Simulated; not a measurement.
The cost of calculations on C48H18S16

C48H18S16 has 82 atoms, and is taken here with a charge of +1 and with spin multiplicity 2. A run at the PBE0-D4/def2-SVP level (1050 basis functions) needed 29 s, on one NVIDIA H100 GPU and 11 threads of an AMD EPYC 7R13 (Zen 3). Every run below took under a minute.

Neighbour distances: C–S 1.74 to 1.77 Å, C–C 1.38 to 1.44 Å, C–H 1.10 Å. Single points, run with an electronic-structure code. Settings: def2-SVP (1050 functions); unrestricted; no search from other starts; density fitting. Each one ran with one NVIDIA H100 GPU and 11 threads of an AMD EPYC 7R13 (Zen 3).

Method   Energy (hartree)  Wall time  Notes
PBE-D4   −8202.78895       9.5 s      started from an earlier run
LC-ωPBE  −8204.13750       38 s       started from an earlier run
PBE0-D4  −8203.33342       29 s

No ratio to PBE-D4 is drawn for LC-ωPBE or PBE0-D4, because of different settings or a start from an earlier run. ⟨S²⟩ of the unrestricted determinant reaches 1.19, against 0.75 for a pure spin state.

The PBE0-D4 run was launched with:
    dft run in.yaml --threads 11 --pin off --events-out ev --progress --plain --max-ram 174080MiB --backend cuda --devices 0, --max-vram 75GiB

Each time is the wall time of a single run on a host shared with other jobs, which makes it rough. The times of the program are those of a development build of December 2026. Results belong to these settings; their convergence is not shown here.
